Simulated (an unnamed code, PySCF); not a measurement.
# How long does CCSD(T) take for C2H6FSi?

C2H6FSi (SMILES C[Si](C)F) has 10 atoms, and is taken here as neutral and with spin multiplicity 2. A run at the CCSD(T)/def2-TZVPP level (219 basis functions) needed 3.5 min in the unnamed code, on 4 threads of an Arm Neoverse V2.

Neighbour distances: Si–F 1.61 Å, Si–C 1.87 Å, C–H 1.09 to 1.10 Å. Single points, computed with the unnamed code. Settings: unrestricted. Each run used 4 threads of an Arm Neoverse V2.

| Method | Basis | Energy (hartree) | Correlation energy (hartree) | Dipole (D) | Wall time | Notes |
| --- | --- | --- | --- | --- | --- | --- |
| BLYP-D4 | def2-TZVPP (219 functions) | −469.23615 | – | – | 2.1 s |  |
| revPBE-D4 | def2-TZVPP (219 functions) | −469.18119 | – | – | 2.1 s |  |
| B97M-V | def2-TZVPP (219 functions) | −469.17205 | – | – | 8.5 s |  |
| r²SCAN-D4 | def2-TZVPP (219 functions) | −469.16871 | – | 1.81 | 5.5 s | also forces |
| HSE06-D4 | def2-TZVPP (219 functions) | −468.95389 | – | – | 3.0 s |  |
| PBE0-D4 | def2-TZVPP (219 functions) | −468.97014 | – | – | 2.8 s |  |
| ωB97X-V | def2-TZVPP (219 functions) | −469.17567 | – | – | 7.5 s |  |
| B2PLYP | def2-TZVPP (219 functions) | −469.03028 | – | – | 4.3 s | 8 frozen orbitals |
| MP2 | def2-QZVPP (421 functions) | −468.51676 | −0.76145 | – | 16 s | 8 frozen orbitals |
| RPA@PBE | def2-TZVPP (219 functions) | −468.86510 | −1.17599 | – | 4.4 s | 8 frozen orbitals |
| CCSD(T) | def2-TZVPP (219 functions) | −468.50612 | −0.76896 | – | 3.5 min | 8 frozen orbitals |

No ratio to BLYP-D4/def2-TZVPP is drawn for the higher levels, because of different settings or searches for a lower state.

Another geometry was used too. Neighbour distances: Si–F 1.64 Å, Si–C 1.88 Å, C–H 1.10 Å. Single points, computed with PySCF 2.14.0 (with in-house routines). Settings: def2-TZVP (166 functions); unrestricted; density fitting. Each run used 1 thread of an Arm Neoverse V1.

| Method | Energy (hartree) | Dipole (D) |
| --- | --- | --- |
| PBE-D3(BJ) | −468.92485 | 1.89 |
| TPSS-D3(BJ) | −469.33200 | 1.85 |
| HSE06 | −468.99338 | 1.98 |

The CCSD(T)/def2-TZVPP run was launched with `dft run in.yaml --threads 4 --pin off --events-out ev --progress --plain --max-ram 10444MiB`.

Each time is the wall time of a single run on a host shared with other jobs, which makes it rough. The times of the unnamed code are those of a development build of December 2026. Unless noted, its times include a search for a lower state from other starts. The results hold for the settings shown, and need not be converged.
